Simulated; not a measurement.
# The cost of calculations on CaSb2O4

The system is a crystal of composition CaSb2O4. A run at the r²SCAN level (14 atoms, 4×4×4 k mesh) needed 18 s, on 1 thread of an AMD EPYC 9R45 (Zen 5). Every run below took under a minute.

Cell: 14 atoms, space group I-4, edges of 6.846 Å, angles of 114.2°, 114.2° and 100.4°, 17.32 Å³ per atom. Single points with forces, stress, populations and field gradients, run with an electronic-structure code. Settings: a 4×4×4 k mesh; no spin polarisation. Hardware for each run: 1 thread of an AMD EPYC 9R45 (Zen 5).

| Method | Basis | Gap (eV) | Pressure (GPa) | Largest force (eV/Å) | Wall time | Notes |
| --- | --- | --- | --- | --- | --- | --- |
| PBE | PAW, 420 eV | 2.75 | 3.0 | 1.445 | 9.0 s | also fields on a grid |
| PBEsol | PAW, 420 eV | 2.69 | −0.6 | 1.150 | 8.9 s |  |
| r²SCAN | PAW, 500 eV | 3.10 | −0.7 | 0.980 | 18 s |  |

No ratio to PBE is drawn for r²SCAN, since the runs differ in settings. The forces show that the atoms are well away from equilibrium.

The r²SCAN run was launched with `dft run input.yaml --threads 1 --pin off --max-ram 3072MiB --backend cpu --events-out ev --progress --plain --runs-dir out`.

Times are wall-clock times, each measured once on a shared host, where other jobs can slow it. The program was a development build of December 2026, and later builds may differ in speed. Gaps are read on the k mesh, which can miss the band edges. Results belong to these settings; their convergence is not shown here.
